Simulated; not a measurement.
The cost of calculations on HfBr3

The system is a crystal of composition HfBr3. A relaxation of cell and atoms at the r²SCAN level (4 atoms, 4×4×4 k mesh) took 59 s, on 1 thread of a virtual AMD Turin (Zen 5). Every run below took under five minutes.

Starting cell: 4 atoms, space group Pm-3m, edges of 5.251 Å, angles of 90°, 36.20 Å³ per atom. Relaxations of cell and atoms, run with an electronic-structure code. Settings: a 4×4×4 k mesh; no spin polarisation.

Method  Basis        Relaxed volume (Å³/atom)  Gap (eV)  Wall time  Hardware
PBE     PAW, 420 eV  23.89                     none      40 s       1 thread, Arm Neoverse N1
r²SCAN  PAW, 500 eV  23.58                     none      59 s       1 thread, virtual AMD Turin (Zen 5)

No cost ratio is given, since the runs differ in hardware and settings.

The r²SCAN run was launched with:
    dft run input.yaml --threads 1 --pin off --max-ram 3072MiB --backend cpu --events-out ev --progress --plain --runs-dir out

Times are wall-clock times, each measured once on a shared host, where other jobs can slow it. The program was a development build of December 2026, and later builds may differ in speed. The results hold for the settings shown, and need not be converged.
